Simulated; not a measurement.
SiHSeO: results and run times by method

SiHSeO has 4 atoms, and is taken here as neutral and with spin multiplicity 2. A run at the CCSD(T)/def2-TZVPP level (135 basis functions) needed 66 s, on 2 threads of an Intel Xeon Platinum 8259CL (Cascade Lake). Every run below took under five minutes.

Neighbour distances: Si–Se 2.09 Å, Si–O 1.64 Å, O–H 0.96 Å. Single points, computed with an electronic-structure code. Settings: def2-TZVPP (135 functions); unrestricted. Each one ran with 2 threads of an Intel Xeon Platinum 8259CL (Cascade Lake).

Method     Energy (hartree)  Correlation energy (hartree)  Wall time  Notes
PBE-D4     −2766.36850       –                             2.9 s
r²SCAN-D4  −2766.87685       –                             4.5 s
B3LYP-D4   −2767.00650       –                             4.3 s
PBE0-D4    −2766.46390       –                             3.5 s
ωB97M-V    −2766.77130       –                             14 s
CCSD(T)    −2764.93516       −0.63105                      66 s       15 frozen orbitals

No ratio to PBE-D4 is drawn for the higher levels, because of different settings or searches for a lower state.

The CCSD(T) run was launched with:
    dft run in.yaml --threads 2 --pin off --events-out ev --progress --plain --max-ram 4352MiB

Times are wall-clock times, each measured once on a shared host, where other jobs can slow it. The program was a development build of December 2026, and later builds may differ in speed. Unless noted, its times include a search for a lower state from other starts. Results belong to these settings; their convergence is not shown here.
